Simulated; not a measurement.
# Y3Pt at 2 levels of theory: results, times and hardware

The system is a crystal of composition Y3Pt. A relaxation of cell and atoms at the r²SCAN level (8 atoms, 3×3×4 k mesh) needed 2.3 min, on 1 thread of an Arm Neoverse V2. Every run below took under five minutes.

Starting cell: 8 atoms, space group P6_3/mmc, edges of 6.878, 6.878 and 5.521 Å, angles of 90°, 90° and 120°, 28.28 Å³ per atom. Relaxations of cell and atoms, run with an electronic-structure code. Settings: a 3×3×4 k mesh; no spin polarisation.

| Method | Basis | Relaxed volume (Å³/atom) | Gap (eV) | Wall time | Hardware |
| --- | --- | --- | --- | --- | --- |
| PBE | PAW, 420 eV | 25.73 | none | 54 s | 1 thread, Arm Neoverse V1 |
| r²SCAN | PAW, 500 eV | 25.49 | none | 2.3 min | 1 thread, Arm Neoverse V2 |

No cost ratio is given, since the runs differ in hardware and settings.

The r²SCAN run was launched with `dft run input.yaml --threads 1 --pin off --max-ram 3072MiB --backend cpu --events-out ev --progress --plain --runs-dir out`.

Each time is the wall time of a single run on a shared host, where other jobs can slow it. The times of the program are those of a development build of December 2026. Results belong to these settings; their convergence is not shown here.
